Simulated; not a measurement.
# C5H12N2Sn at 11 levels of theory: results, times and hardware

C5H12N2Sn has 20 atoms, and is taken here as neutral and with spin multiplicity 1. A run at the CCSD(T)/def2-TZVPP level (435 basis functions) took 51 s, on one NVIDIA H100 GPU and 5 threads of an AMD EPYC 7R13 (Zen 3). Every run below took under a minute.

Neighbour distances include: Sn–N 2.22 Å, Sn–C 2.20 to 2.66 Å, C–N 1.32 to 1.43 Å, C–C 1.49 Å. Single points, computed with an electronic-structure code. Settings: core potential. Each one ran with one NVIDIA H100 GPU and 5 threads of an AMD EPYC 7R13 (Zen 3).

| Method | Basis | Energy (hartree) | Correlation energy (hartree) | HOMO–LUMO gap (eV) | Dipole (D) | Wall time | Notes |
| --- | --- | --- | --- | --- | --- | --- | --- |
| BLYP-D4 | def2-TZVPP (435 functions) | −521.54554 | – | 3.25 | – | 11 s |  |
| revPBE-D4 | def2-TZVPP (435 functions) | −521.70918 | – | 3.33 | – | 12 s |  |
| B97M-V | def2-TZVPP (435 functions) | −521.68711 | – | 3.46 | – | 14 s |  |
| r²SCAN-D4 | def2-TZVPP (435 functions) | −521.60310 | – | 3.69 | 2.91 | 11 s | also forces |
| CAM-B3LYP-D4 | def2-TZVPP (435 functions) | −521.53397 | – | 7.01 | – | 13 s |  |
| HSE06-D4 | def2-TZVPP (435 functions) | −521.33073 | – | 4.19 | – | 13 s |  |
| PBE0-D4 | def2-TZVPP (435 functions) | −521.35115 | – | 4.93 | – | 11 s |  |
| B2PLYP | def2-TZVPP (435 functions) | −521.21765 | – | – | – | 9.5 s | 11 frozen orbitals |
| MP2 | def2-QZVPP (841 functions) | −520.60620 | −1.88974 | – | – | 14 s | 11 frozen orbitals |
| RPA@PBE | def2-TZVPP (435 functions) | −521.12884 | −2.52360 | – | – | 15 s | 11 frozen orbitals |
| CCSD(T) | def2-TZVPP (435 functions) | −520.40823 | −1.70797 | – | – | 51 s | 11 frozen orbitals |

No ratio to BLYP-D4/def2-TZVPP is drawn for the higher levels, because of different settings or a GPU on a shared host. A busy host probably lengthened several of these runs.

The CCSD(T)/def2-TZVPP run was launched with `dft run in.yaml --threads 5 --pin off --events-out ev --progress --plain --max-ram 66560MiB --backend cuda --devices 0, --max-vram 37GiB`.

Times are wall-clock times, each measured once on a shared host, where other jobs can slow it. Other jobs may have used the GPU too. The program was a development build of December 2026, and later builds may differ in speed. Unless noted, its times include a search for a lower state from other starts. The results hold for the settings shown, and need not be converged.
